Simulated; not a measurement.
C6H8OS: results and run times by method

C6H8OS (SMILES COc1cc(C)cs1) has 16 atoms, and is taken here as neutral and with spin multiplicity 1. A run at the CCSD(T)/def2-SVP level (156 basis functions) needed 2.1 min, on 2 threads of an Arm Neoverse V1.

Neighbour distances: C–S 1.74 to 1.75 Å, C–O 1.35 to 1.42 Å, C–C 1.38 to 1.50 Å, C–H 1.10 to 1.11 Å. Single points, run with an electronic-structure code. Each one ran with 2 threads of an Arm Neoverse V1.

Method   Basis                       Energy (hartree)  Correlation energy (hartree)  Wall time  Notes
MP2      def2-TZVPP (371 functions)  −705.74182        −1.39318                      34 s       12 frozen orbitals
CCSD(T)  def2-SVP (156 functions)    −705.09486        −1.23136                      2.1 min    12 frozen orbitals

No ratio is drawn from the two times, since the runs differ in settings.

Another geometry was used too. Neighbour distances: C–S 1.73 to 1.74 Å, C–O 1.35 to 1.41 Å, C–C 1.36 to 1.49 Å, C–H 1.07 to 1.10 Å. Single point, run with an electronic-structure code. Settings: def2-SVP (156 functions); no search from other starts. r²SCAN-D4 took 5.4 s on 2 threads of an Arm Neoverse V1. Result: energy −706.28954 hartree, HOMO–LUMO gap 4.62 eV.

The CCSD(T)/def2-SVP run was launched with:
    dft run input.yaml --threads 2 --pin off --max-ram 5220MiB --events-out events.jsonl --progress --plain --runs-dir runs

Times are wall-clock times, each measured once on a shared host, where other jobs can slow it. The times of the program are those of a development build of December 2026. Unless noted, its times include a search for a lower state from other starts. The results hold for the settings shown, and need not be converged.
